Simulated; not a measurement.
# What PBE and MP2 cost for Sn8

Sn8 has 8 atoms, and is taken here as neutral and with spin multiplicity 3, which need not be its ground state. A run at the MP2/def2-SVP level (208 basis functions) took 27 s, on 4 threads of an Arm Neoverse V2, building on an earlier run. Every run below took under a minute.

Neighbour distances: Sn–Sn 2.94 to 3.38 Å. Single points, computed with an electronic-structure code. Settings: def2-SVP (208 functions); unrestricted; no search from other starts; core potential; started from an earlier run. Each one ran with 4 threads of an Arm Neoverse V2.
- BLYP-D4: 12 s; energy −1714.35848 hartree
- PBE-D4: 11 s; energy −1714.76930 hartree
- r²SCAN-D4: 28 s; energy −1715.37553 hartree
- BHLYP-D4: 26 s; energy −1714.17181 hartree
- PBE0-D4: 24 s; energy −1714.80632 hartree
- MP2 (32 frozen orbitals): 27 s; energy −1707.87903 hartree, correlation energy −0.87340 hartree

No ratio to PBE-D4 is drawn for the higher levels, because of a start from an earlier run. ⟨S²⟩ of the unrestricted determinant reaches 2.19, against 2.00 for a pure spin state.

The MP2 run was launched with `dft run in.yaml --threads 4 --pin off --events-out ev --progress --plain --max-ram 6963MiB`.

Each time is the wall time of a single run on a host shared with other jobs, which makes it rough. The times of the program are those of a development build of December 2026. The results hold for the settings shown, and need not be converged.
